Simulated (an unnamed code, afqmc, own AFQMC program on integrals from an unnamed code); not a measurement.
# The cost of calculations on GeSiH2

GeSiH2 has 4 atoms, and is taken here with a charge of +1 and with spin multiplicity 2. A run at the CCSDT(Q)/cc-pVTZ level (105 basis functions) needed 11 s in the unnamed code, on one NVIDIA H100 GPU and 2 threads of an AMD EPYC 7R13 (Zen 3).

Neighbour distances: Ge–Si 2.15 Å, Ge–H 1.54 to 1.75 Å, Si–H 1.69 Å. Single points, computed with the unnamed code.

| Method | Basis | Energy (hartree) | Correlation energy (hartree) | Wall time | Hardware | Notes |
| --- | --- | --- | --- | --- | --- | --- |
| PBE | cc-pVTZ (105 functions) | −2366.90425 | – | 2.2 s | 1 × NVIDIA H100 + 2 threads, AMD EPYC 7R13 (Zen 3) | unrestricted |
| r²SCAN | cc-pVTZ (105 functions) | −2367.32700 | – | 1.9 s | 1 × NVIDIA H100 + 2 threads, AMD EPYC 7R13 (Zen 3) | unrestricted |
| HF | cc-pVDZ (55 functions) | −2365.07252 | – | 1.5 s | 1 thread, AMD EPYC 7R13 (Zen 3) | unrestricted |
| B3LYP | cc-pVTZ (105 functions) | −2367.43327 | – | 2.3 s | 1 × NVIDIA H100 + 2 threads, AMD EPYC 7R13 (Zen 3) | unrestricted |
| PBE0 | cc-pVTZ (105 functions) | −2366.98023 | – | 2.5 s | 1 × NVIDIA H100 + 2 threads, AMD EPYC 7R13 (Zen 3) | unrestricted |
| ωB97M-V | cc-pVTZ (105 functions) | −2367.22685 | – | 3.3 s | 1 × NVIDIA H100 + 2 threads, AMD EPYC 7R13 (Zen 3) | unrestricted |
| B2PLYP | cc-pVTZ (105 functions) | −2366.82956 | – | 2.1 s | 1 × NVIDIA H100 + 2 threads, AMD EPYC 7R13 (Zen 3) | 19 frozen orbitals; unrestricted |
| RPA@PBE | cc-pVTZ (105 functions) | −2365.49430 | −0.37213 | 2.3 s | 1 × NVIDIA H100 + 2 threads, AMD EPYC 7R13 (Zen 3) | 19 frozen orbitals; unrestricted |
| CCSD(T) | cc-pVTZ (105 functions) | −2365.37956 | −0.22248 | 2.9 s | 1 × NVIDIA H100 + 2 threads, AMD EPYC 7R13 (Zen 3) | 19 frozen orbitals; unrestricted |
| CCSD(T) | def2-QZVPP (219 functions) | −2365.39701 | −0.23274 | 9.5 s | 1 × NVIDIA H100 + 1 thread, AMD EPYC 7R13 (Zen 3) | 19 frozen orbitals; unrestricted |
| CCSDT(Q) | cc-pVTZ (105 functions) | −2365.38178 | −0.22470 | 11 s | 1 × NVIDIA H100 + 2 threads, AMD EPYC 7R13 (Zen 3) | 19 frozen orbitals; unrestricted |
| CCSDTQ | cc-pVDZ (55 functions) | −2365.26430 | −0.19434 | 49 s | 1 × NVIDIA H100 + 2 threads, AMD EPYC 7R13 (Zen 3) | 19 frozen orbitals; restricted open-shell |

No ratio to PBE/cc-pVTZ is drawn for the higher levels, because of different hardware or settings or searches for a lower state. CCSDT(Q)/cc-pVTZ lies 2.22 millihartree below CCSD(T)/cc-pVTZ. A busy host probably lengthened several of these runs.

The geometry is the same as above. Single point, run with afqmc (an in-house AFQMC program). Settings: cc-pVTZ (105 functions); unrestricted; 9 correlated electrons; integrals made beforehand. AFQMC/CISD (phaseless, with the CISD trial state; statistical error 0.17 millihartree) result: energy −2365.38114 hartree.

The CCSDT(Q)/cc-pVTZ run was launched with `dft run in.yaml --threads 2 --pin off --events-out ev --progress --plain --max-ram 16896MiB --backend cuda --devices 0, --max-vram 18GiB`.

Times are wall-clock times, each measured once on a shared host, where other jobs can slow it. Other jobs may have used the GPU too. The unnamed code was a development build of December 2026, and later builds may differ in speed. Unless noted, its times include a search for a lower state from other starts. Results belong to these settings; their convergence is not shown here.
